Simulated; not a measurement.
What B3LYP and PBE0 cost for C2H7ClFGa

C2H7ClFGa has 12 atoms, and is taken here as neutral and with spin multiplicity 1. A geometry optimisation at the PBE0-D4/def2-SVP level (127 basis functions) needed 37 s, on 4 threads of an Arm Neoverse V2. Every run below took under a minute.

Neighbour distances at the start: Ga–F 1.74 Å, Ga–C 1.96 Å, Cl–H 1.33 Å, C–H 1.10 to 1.11 Å. No bond of normal length joins C2H6FGa and HCl, which come within 2.11 Å. Geometry optimisation, run with an electronic-structure code. Settings: def2-SVP (127 functions). PBE0-D4 took 37 s on 4 threads of an Arm Neoverse V2. Result: energy −2564.28702 hartree, dipole 1.68 D.

Neighbour distances at the start: Ga–F 1.79 Å, Ga–C 1.96 Å, Cl–H 1.31 Å, C–H 1.10 Å. No bond of normal length joins C2H6FGa and HCl, which come within 2.17 Å. Geometry optimisation, computed with an electronic-structure code. Settings: def2-SVP (127 functions). B3LYP-D4 took 34 s on 4 threads of an Arm Neoverse N1. Result: energy −2564.94452 hartree, dipole 2.07 D.

The PBE0-D4 run was launched with:
    dft run input.yaml --threads 4 --pin off --max-ram 5120MiB --backend cpu --events-out ev --progress --plain --runs-dir out

Times are wall-clock times, each measured once on a host shared with other jobs, which makes it rough. The program was a development build of December 2026, and later builds may differ in speed. Unless noted, its times include a search for a lower state from other starts. Results belong to these settings; their convergence is not shown here.
